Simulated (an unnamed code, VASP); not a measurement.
# How long does PBE0 take for BaTiO3?

The system is a crystal of composition BaTiO3. A run at the PBE0 level (5 atoms, 3×3×3 k mesh) took 10 s in the unnamed code, on 4 threads of an Arm Neoverse V1.

Cell: 5 atoms, space group Amm2, edges of 3.981, 4.017 and 4.017 Å, angles of 89.8°, 90° and 90°, 12.85 Å³ per atom. Single points with forces and stress, computed with the unnamed code.
- PBE+U (plane waves to 420 eV with PAW; 5×5×5 mesh; U = 4.8 eV on Ti; spin-polarised): 47 s on 2 threads of an Arm Neoverse V2; gap 2.62 eV, pressure 4.3 GPa, largest force 0.220 eV/Å, net moment 0.00 μB
- r²SCAN+U (plane waves to 500 eV with PAW; 5×5×5 mesh; U = 3 eV on Ti; spin-polarised; total moment held): 19 s on 2 threads of an AMD EPYC 7B13 (Zen 3); no gap, pressure 11.6 GPa, largest force 2.400 eV/Å, net moment 2.00 μB
- PBE0 (plane waves to 420 eV with PAW; 3×3×3 mesh; no spin polarisation; also fields on a grid): 10 s on 4 threads of an Arm Neoverse V1; gap 4.23 eV, pressure −2.6 GPa, largest force 0.604 eV/Å

No ratio to PBE+U is drawn for r²SCAN+U or PBE0, since the runs differ in hardware and settings.

Starting cell: 10 atoms, space group Amm2, edges of 7.894, 3.970 and 3.970 Å, angles of 89.9°, 90° and 90°, 12.44 Å³ per atom. Relaxation of the atoms, computed with VASP 6.6.1. Further output: populations. Settings: plane waves to 520 eV with PAW (Ba_sv, O, Ti_sv); a 3×5×5 k mesh; spin-polarised; r²SCAN. Result: gap 2.43 eV.

The PBE0 run was launched with `dft run input.yaml --threads 4 --pin off --max-ram 10240MiB --backend cpu --events-out ev --progress --plain --runs-dir out`.

Times are wall-clock times, each measured once on a host shared with other jobs, which makes it rough. The unnamed code was a development build of December 2026, and later builds may differ in speed. Gaps are read on the k mesh, which can miss the band edges. Some runs may not have reached the lowest state. Results belong to these settings; their convergence is not shown here.
